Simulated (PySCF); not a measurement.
How long does B3LYP take for C2H4BrF3Si?

C2H4BrF3Si (SMILES FC(F)(F)C[SiH2]Br) has 11 atoms, and is taken here as neutral and with spin multiplicity 1. An NMR calculation at the B3LYP/pcSseg-1 level (170 basis functions) took 21 s in PySCF, on 1 thread of an Arm Neoverse V1. Every run below took under a minute.

Neighbour distances include: Si–Br 2.21 Å, Si–C 1.90 Å, C–F 1.34 to 1.35 Å, C–C 1.50 Å. NMR calculations, run with PySCF 2.14.0 (with in-house routines). Settings: pcSseg-1 (170 functions); density fitting. Each one ran with 1 thread of an Arm Neoverse V1.

Method  Mean C shielding (ppm)  Mean H shielding (ppm)  HOMO–LUMO gap (eV)  Wall time  Notes
B3LYP   97.5                    27.95                   8.09                21 s       continuum solvent, chloroform
PBE0    104.6                   27.73                   8.58                21 s       continuum solvent, dichloromethane; also field gradients

No cost ratio is given, since the runs differ in settings.

Times are wall-clock times, each measured once on a host shared with other jobs, which makes it rough. Results belong to these settings; their convergence is not shown here.
